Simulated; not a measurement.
# What PBE and CCSD(T) cost for C2H2BI

C2H2BI has 6 atoms, and is taken here as neutral and with spin multiplicity 1. A run at the CCSD(T)/def2-TZVPP level (171 basis functions) finished in 76 s, on 2 threads of an Arm Neoverse V2. Every run below took under five minutes.

Neighbour distances: C–I 2.12 to 2.26 Å, C–C 1.41 Å, B–C 1.46 Å, C–H 1.09 Å. Single points, run with an electronic-structure code. Settings: def2-TZVPP (171 functions); core potential. Hardware for each run: 2 threads of an Arm Neoverse V2.
- PBE-D4: 2.9 s; energy −399.63373 hartree
- r²SCAN-D4: 5.5 s; energy −399.82893 hartree
- B3LYP-D4: 2.8 s; energy −399.88694 hartree
- PBE0-D4: 2.8 s; energy −399.66158 hartree, HOMO–LUMO gap 2.51 eV
- ωB97M-V: 11 s; energy −399.71676 hartree
- CCSD(T) (7 frozen orbitals): 76 s; energy −398.96785 hartree, correlation energy −0.92307 hartree

With matching settings and hardware, r²SCAN-D4 took about 1.9 times as long as PBE-D4, ωB97M-V about 3.7 times and CCSD(T) about 26 times.

The CCSD(T) run was launched with `dft run in.yaml --threads 2 --pin off --events-out ev --progress --plain --max-ram 4352MiB`.

Each time is the wall time of a single run on a host shared with other jobs, which makes it rough. The program was a development build of December 2026, and later builds may differ in speed. Unless noted, its times include a search for a lower state from other starts. The results hold for the settings shown, and need not be converged.
